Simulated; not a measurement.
# SnBi3: results and run times by method

The system is a crystal of composition SnBi3. A relaxation of cell and atoms at the r²SCAN level (8 atoms, 6×6×6 k mesh) needed 3.7 min, on 1 thread of an Arm Neoverse V1. Every run below took under five minutes.

Starting cell: 8 atoms, space group Pm-3n, edges of 6.314 Å, angles of 90°, 31.46 Å³ per atom. Relaxations of cell and atoms, run with an electronic-structure code. Settings: a 6×6×6 k mesh; no spin polarisation.
- PBE (plane waves to 420 eV with PAW): 42 s on 1 thread of an Intel Xeon 6975P-C (Granite Rapids); relaxed volume 31.54 Å³/atom, no gap
- r²SCAN (plane waves to 500 eV with PAW; also fields on a grid): 3.7 min on 1 thread of an Arm Neoverse V1; relaxed volume 31.06 Å³/atom, no gap

No cost ratio is given, since the runs differ in hardware and settings.

The r²SCAN run was launched with `dft run input.yaml --threads 1 --pin off --max-ram 3072MiB --backend cpu --events-out ev --progress --plain --runs-dir out`.

Times are wall-clock times, each measured once on a shared host, where other jobs can slow it. The times of the program are those of a development build of December 2026. The results hold for the settings shown, and need not be converged.
